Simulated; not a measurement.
# C5H8Si2: results and run times by method

C5H8Si2 (SMILES CC#C[SiH2]C#C[SiH3]) has 15 atoms, and is taken here as neutral and with spin multiplicity 1. A run at the CCSD(T)/def2-SVP level (146 basis functions) needed 23 s, on 4 threads of an Arm Neoverse V1. Every run below took under a minute.

Neighbour distances: Si–C 1.82 to 1.84 Å, C–C 1.22 to 1.45 Å, Si–H 1.49 Å, C–H 1.10 Å. Single points, computed with an electronic-structure code. Each run used 4 threads of an Arm Neoverse V1.

| Method | Basis | Energy (hartree) | Correlation energy (hartree) | Wall time | Notes |
| --- | --- | --- | --- | --- | --- |
| MP2 | def2-TZVPP (351 functions) | −772.88946 | −1.01106 | 10 s | 15 frozen orbitals |
| CCSD(T) | def2-SVP (146 functions) | −772.38789 | −0.93283 | 23 s | 15 frozen orbitals |

No cost ratio is given, since the runs differ in settings.

Another geometry was used too. Neighbour distances: Si–C 1.84 to 1.85 Å, C–C 1.20 to 1.45 Å, Si–H 1.47 Å, C–H 1.09 Å. Single point, computed with an electronic-structure code. Settings: def2-SVP (146 functions); no search from other starts. r²SCAN-D4 took 1.5 s on 4 threads of an Arm Neoverse V1. Result: energy −773.72110 hartree.

The CCSD(T)/def2-SVP run was launched with `dft run input.yaml --threads 4 --pin off --max-ram 7830MiB --events-out events.jsonl --progress --plain --runs-dir runs`.

Each time is the wall time of a single run on a host shared with other jobs, which makes it rough. The program was a development build of December 2026, and later builds may differ in speed. Unless noted, its times include a search for a lower state from other starts. The results hold for the settings shown, and need not be converged.
